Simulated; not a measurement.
TaNHF3: results and run times by method

TaNHF3 (SMILES [NH]=[Ta]([F])([F])[F]) has 6 atoms, and is taken here as neutral and with spin multiplicity 1. A run at the CCSD(T)/def2-TZVPP level (194 basis functions) finished in 1.9 min, on 4 threads of an Arm Neoverse V1. Every run below took under five minutes.

Neighbour distances: Ta–F 1.87 Å, Ta–N 1.75 Å, N–H 1.01 Å. Single points, computed with an electronic-structure code. Settings: core potential. Each one ran with 4 threads of an Arm Neoverse V1.

Method     Basis                       Energy (hartree)  Correlation energy (hartree)  HOMO–LUMO gap (eV)  Dipole (D)  Wall time  Notes
BLYP-D4    def2-TZVPP (194 functions)  −412.30014        –                             5.10                –           1.6 s
revPBE-D4  def2-TZVPP (194 functions)  −412.28456        –                             5.21                –           1.3 s
B97M-V     def2-TZVPP (194 functions)  −412.21258        –                             5.65                –           6.0 s
r²SCAN-D4  def2-TZVPP (194 functions)  −412.21297        –                             5.65                0.54        3.6 s      also forces
BHLYP-D4   def2-TZVPP (194 functions)  −412.06014        –                             9.78                –           1.9 s
HSE06-D4   def2-TZVPP (194 functions)  −411.94962        –                             6.72                –           2.0 s
PBE0-D4    def2-TZVPP (194 functions)  −411.96519        –                             7.51                –           1.7 s
PBE-QIDH   def2-TZVPP (194 functions)  −411.82940        –                             –                   –           3.7 s      4 frozen orbitals
MP2        def2-QZVPP (339 functions)  −411.66910        −1.50394                      –                   –           8.5 s      4 frozen orbitals
RPA@PBE    def2-TZVPP (194 functions)  −412.04885        −1.99150                      –                   –           4.5 s      4 frozen orbitals
CCSD(T)    def2-TZVPP (194 functions)  −411.54249        −1.39451                      –                   –           1.9 min    4 frozen orbitals

On like hardware and at like settings, PBE-QIDH/def2-TZVPP took about 2.4 times as long as BLYP-D4/def2-TZVPP, RPA@PBE/def2-TZVPP about 2.9 times and CCSD(T)/def2-TZVPP about 73 times. No ratio to BLYP-D4/def2-TZVPP is drawn for r²SCAN-D4/def2-TZVPP or MP2/def2-QZVPP, since the runs differ in settings.

The CCSD(T)/def2-TZVPP run was launched with:
    dft run in.yaml --threads 4 --pin off --events-out ev --progress --plain --max-ram 10444MiB

Times are wall-clock times, each measured once on a shared host, where other jobs can slow it. The times of the program are those of a development build of December 2026. Unless noted, its times include a search for a lower state from other starts. The results hold for the settings shown, and need not be converged.
